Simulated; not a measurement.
The cost of calculations on C4H7ClGe

C4H7ClGe (SMILES C=C(Cl)[C](=C)[GeH3]) has 13 atoms, and is taken here as neutral and with spin multiplicity 1. A run at the r²SCAN-D4/def2-SVP level (141 basis functions) needed 1.8 s, on 2 threads of an Intel Xeon 6975P-C (Granite Rapids). Every run below took under ten seconds.

Neighbour distances include: Ge–C 1.96 Å, C–Cl 1.74 Å, C–C 1.33 to 1.45 Å, Ge–H 1.49 to 1.50 Å. Single points, run with an electronic-structure code. Each run used 2 threads of an Intel Xeon 6975P-C (Granite Rapids).

Method     Basis                     Energy (hartree)  HOMO–LUMO gap (eV)  Wall time  Notes
r²SCAN-D4  def2-SVP (141 functions)  −2693.13490       4.21                1.8 s      no search from other starts
HF         STO-3G (54 functions)     −2659.96707       –                   0.28 s

No cost ratio is given, since the runs differ in settings.

The r²SCAN-D4/def2-SVP run was launched with:
    dft run input.yaml --threads 2 --pin off --max-ram 5220MiB --events-out events.jsonl --progress --plain --runs-dir runs

Times are wall-clock times, each measured once on a host shared with other jobs, which makes it rough. The program was a development build of December 2026, and later builds may differ in speed. Unless noted, its times include a search for a lower state from other starts. The results hold for the settings shown, and need not be converged.
